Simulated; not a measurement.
# What PBE and CCSDT(Q) cost for CGaO

CGaO has 3 atoms, and is taken here with a charge of +1 and with spin multiplicity 3, which need not be its ground state. A run at the CCSDT(Q)/cc-pVTZ level (103 basis functions) needed 69 s, on one NVIDIA H100 GPU and 2 threads of an AMD EPYC 7R13 (Zen 3). Every run below took under five minutes.

Neighbour distances: Ga–O 1.65 Å, Ga–C 1.96 Å. Single points, run with an electronic-structure code. Settings: unrestricted.

| Method | Basis | Energy (hartree) | Correlation energy (hartree) | Wall time | Hardware | Notes |
| --- | --- | --- | --- | --- | --- | --- |
| PBE | cc-pVTZ (103 functions) | −2037.24121 | – | 11 s | 1 × NVIDIA H100 + 2 threads, AMD EPYC 7R13 (Zen 3) |  |
| B97M-V | cc-pVTZ (103 functions) | −2037.26805 | – | 20 s | 1 × NVIDIA H100 + 2 threads, AMD EPYC 7R13 (Zen 3) |  |
| r²SCAN | cc-pVTZ (103 functions) | −2037.59523 | – | 16 s | 1 × NVIDIA H100 + 2 threads, AMD EPYC 7R13 (Zen 3) |  |
| HF | cc-pVTZ (103 functions) | −2035.58169 | – | 25 s | 1 thread, AMD EPYC 7R13 (Zen 3) |  |
| B3LYP | cc-pVTZ (103 functions) | −2037.69817 | – | 11 s | 1 × NVIDIA H100 + 2 threads, AMD EPYC 7R13 (Zen 3) |  |
| PBE0 | cc-pVTZ (103 functions) | −2037.27281 | – | 11 s | 1 × NVIDIA H100 + 2 threads, AMD EPYC 7R13 (Zen 3) |  |
| ωB97M-V | cc-pVTZ (103 functions) | −2037.51513 | – | 11 s | 1 × NVIDIA H100 + 2 threads, AMD EPYC 7R13 (Zen 3) |  |
| B2PLYP | cc-pVTZ (103 functions) | −2037.15738 | – | 18 s | 1 × NVIDIA H100 + 2 threads, AMD EPYC 7R13 (Zen 3) | 16 frozen orbitals |
| MP2 | 6-31G (47 functions) | −2035.45474 | −0.31310 | 5.5 s | 1 thread, Arm Neoverse V2 | 11 frozen orbitals |
| RPA@PBE | cc-pVTZ (103 functions) | −2036.09256 | −0.64761 | 7.0 s | 1 × NVIDIA H100 + 2 threads, AMD EPYC 7R13 (Zen 3) | 16 frozen orbitals |
| CCSD(T) | cc-pVTZ (103 functions) | −2035.91611 | −0.33440 | 19 s | 1 × NVIDIA H100 + 2 threads, AMD EPYC 7R13 (Zen 3) | 16 frozen orbitals |
| CCSDT(Q) | cc-pVTZ (103 functions) | −2035.92031 | −0.33859 | 69 s | 1 × NVIDIA H100 + 2 threads, AMD EPYC 7R13 (Zen 3) | 16 frozen orbitals |

No ratio to PBE/cc-pVTZ is drawn for the higher levels, because of different hardware or settings or searches for a lower state. ⟨S²⟩ of the unrestricted determinant reaches 3.00, against 2.00 for a pure spin state. CCSDT(Q)/cc-pVTZ lies 4.20 millihartree below CCSD(T)/cc-pVTZ. The T1 diagnostic reaches 0.050, so coupled cluster is less dependable here than usual.

The CCSDT(Q)/cc-pVTZ run was launched with `dft run in.yaml --threads 2 --pin off --events-out ev --progress --plain --max-ram 16896MiB --backend cuda --devices 0, --max-vram 18GiB`.

Times are wall-clock times, each measured once on a shared host, where other jobs can slow it. Other jobs may have used the GPU too. The program was a development build of December 2026, and later builds may differ in speed. Unless noted, its times include a search for a lower state from other starts. The results hold for the settings shown, and need not be converged.
